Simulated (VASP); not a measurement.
# What PBEsol and HSE06 cost for Mg7Zn9O16

The system is a periodic cell of composition Mg7Zn9O16. A run at the HSE06 level (64 atoms, 1×1×1 k mesh) finished in 6.3 min in VASP, on one NVIDIA H100 GPU and 1 MPI rank on an AMD EPYC 7R13 (Zen 3).

Cell: 64 atoms, space group Cmm2, edges of 8.489 Å, angles of 90°, 9.56 Å³ per atom. Single points with forces and stress, run with VASP 6.6.1. Settings: plane waves to 520 eV with PAW (Mg, O, Zn); no spin polarisation.
- PBEsol (1×1×1 shifted mesh; symmetry off): 22 min with 1 MPI rank on an AMD EPYC 7R13 (Zen 3); gap 3.02 eV, pressure 0.5 GPa, largest force 0.080 eV/Å
- HSE06 (1×1×1 mesh; PRECFOCK = Fast): 6.3 min on one NVIDIA H100 GPU and 1 MPI rank on an AMD EPYC 7R13 (Zen 3); gap 3.73 eV, pressure 0.6 GPa, largest force 0.156 eV/Å

No cost ratio is given, since the runs differ in hardware and settings. The time of HSE06 includes a first step with PBE, which took 58 s.

Each step of the HSE06 run was launched with `mpirun -np 1 vasp_gam > vasp.out`.

Times are wall-clock times, each measured once on a shared host, where other jobs can slow it. Other jobs may have used the GPU too. Gaps are read on the k mesh, which can miss the band edges. The 1×1×1 mesh is coarse, and a denser one would cost more. The results hold for the settings shown, and need not be converged.
